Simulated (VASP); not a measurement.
# LaGe2: results and run times by method

The system is a crystal of composition LaGe2. A run at the r²SCAN level (3 atoms, 10×10×10 k mesh) needed 11 min in VASP, with 1 MPI rank on an AMD EPYC 7R13 (Zen 3).

Starting cell: 3 atoms, space group I4/mmm, edges of 4.731 Å, angles of 109.8°, 109.8° and 108.9°, 27.16 Å³ per atom. Relaxation of cell and atoms, run with VASP 6.6.1. Settings: plane waves to 500 eV with PAW (Ge_d, La); a 4×4×4 k mesh; no spin polarisation. PBE took 2.2 min with 1 MPI rank on an AMD EPYC (Zen 5). Result: relaxed volume 28.68 Å³/atom, no gap.

Another cell: 3 atoms, space group I4/mmm, edges of 3.641, 3.641 and 5.527 Å, angles of 70.8°, 70.8° and 90°, 21.61 Å³ per atom. Single point with forces and stress, computed with VASP 6.6.1. Settings: plane waves to 520 eV with PAW (Ge_d, La); a 10×10×10 k mesh; no spin polarisation. r²SCAN took 11 min with 1 MPI rank on an AMD EPYC 7R13 (Zen 3). Result: no gap, pressure 9.0 GPa, largest force 1.921 eV/Å.

The forces show that the atoms are well away from equilibrium. The time of r²SCAN includes a first step with PBE, which took 99 s.

Each step of the r²SCAN run was launched with `mpirun -np 1 vasp_std > vasp.out`.

Times are wall-clock times, each measured once on a shared host, where other jobs can slow it. The results hold for the settings shown, and need not be converged.
